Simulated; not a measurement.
# What PBE and CCSD(T) cost for C2H12AlNSi2

C2H12AlNSi2 has 18 atoms, and is taken here as neutral and with spin multiplicity 1. A run at the CCSD(T)/def2-TZVPP level (387 basis functions) finished in 13 s, on one NVIDIA H100 GPU and 4 threads of an AMD EPYC 7R13 (Zen 3). Every run below took under a minute.

Neighbour distances include: Si–N 1.73 Å, Al–N 1.81 Å, Al–C 1.95 Å, Si–H 1.49 Å. The geometry need not be a minimum. Single points, computed with an electronic-structure code. Each run used one NVIDIA H100 GPU and 4 threads of an AMD EPYC 7R13 (Zen 3).

| Method | Basis | Energy (hartree) | Correlation energy (hartree) | HOMO–LUMO gap (eV) | Wall time | Notes |
| --- | --- | --- | --- | --- | --- | --- |
| BLYP-D4 | def2-TZVPP (387 functions) | −959.71965 | – | – | 2.1 s |  |
| PBE-D4 | def2-TZVPP (387 functions) | −959.14627 | – | – | 2.1 s |  |
| B97M-V | def2-TZVPP (387 functions) | −959.56479 | – | – | 3.1 s |  |
| r²SCAN-D4 | def2-TZVPP (387 functions) | −959.61475 | – | – | 2.3 s |  |
| B3LYP-D4 | def2-TZVPP (387 functions) | −959.87912 | – | – | 3.1 s |  |
| PBE0-D4 | def2-TZVPP (387 functions) | −959.25478 | – | 7.26 | 2.1 s |  |
| ωB97M-V | def2-TZVPP (387 functions) | −959.63125 | – | – | 4.1 s |  |
| PBE-QIDH | def2-TZVPP (387 functions) | −958.97219 | – | – | 3.0 s | 18 frozen orbitals |
| MP2 | def2-QZVPP (741 functions) | −958.13839 | −0.96528 | – | 5.5 s | 18 frozen orbitals |
| RPA@PBE | def2-TZVPP (387 functions) | −958.67342 | −1.61079 | – | 3.5 s | 18 frozen orbitals |
| CCSD(T) | def2-TZVPP (387 functions) | −958.15912 | −1.01869 | – | 13 s | 18 frozen orbitals |

No ratio to PBE-D4/def2-TZVPP is drawn for the higher levels, because of different settings or a GPU on a shared host.

The CCSD(T)/def2-TZVPP run was launched with `dft run in.yaml --threads 4 --pin off --events-out ev --progress --plain --max-ram 63488MiB --backend cuda --devices 0, --max-vram 37GiB`.

Times are wall-clock times, each measured once on a shared host, where other jobs can slow it. Other jobs may have used the GPU too. The times of the program are those of a development build of December 2026. Unless noted, its times include a search for a lower state from other starts. Results belong to these settings; their convergence is not shown here.
